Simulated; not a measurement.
# What r²SCAN and CCSD(T) cost for C4H5F2NO

C4H5F2NO (SMILES NC(=O)C(F)C=CF) has 13 atoms, and is taken here as neutral and with spin multiplicity 1. A run at the CCSD(T)/def2-SVP level (137 basis functions) needed 37 s, on 4 threads of an Arm Neoverse V1. Every run below took under a minute.

Neighbour distances include: C–F 1.33 to 1.38 Å, C–O 1.21 Å, C–N 1.35 Å, C–C 1.33 to 1.53 Å. Single points, run with an electronic-structure code. Hardware for each run: 4 threads of an Arm Neoverse V1.

| Method | Basis | Energy (hartree) | Correlation energy (hartree) | Wall time | Notes |
| --- | --- | --- | --- | --- | --- |
| MP2 | def2-TZVPP (318 functions) | −484.32475 | −1.56235 | 8.7 s | 8 frozen orbitals |
| CCSD(T) | def2-SVP (137 functions) | −483.49578 | −1.31247 | 37 s | 8 frozen orbitals |

No cost ratio is given, since the runs differ in settings.

Another geometry was used too. Neighbour distances include: C–F 1.34 to 1.38 Å, C–O 1.21 Å, C–N 1.34 Å, C–C 1.32 to 1.55 Å. Single point, run with an electronic-structure code. Settings: def2-SVP (137 functions); no search from other starts. r²SCAN-D4 took 1.9 s on 4 threads of an Arm Neoverse V1. Result: energy −484.47394 hartree.

The CCSD(T)/def2-SVP run was launched with `dft run input.yaml --threads 4 --pin off --max-ram 7830MiB --events-out events.jsonl --progress --plain --runs-dir runs`.

Each time is the wall time of a single run on a host shared with other jobs, which makes it rough. The times of the program are those of a development build of December 2026. Unless noted, its times include a search for a lower state from other starts. Results belong to these settings; their convergence is not shown here.
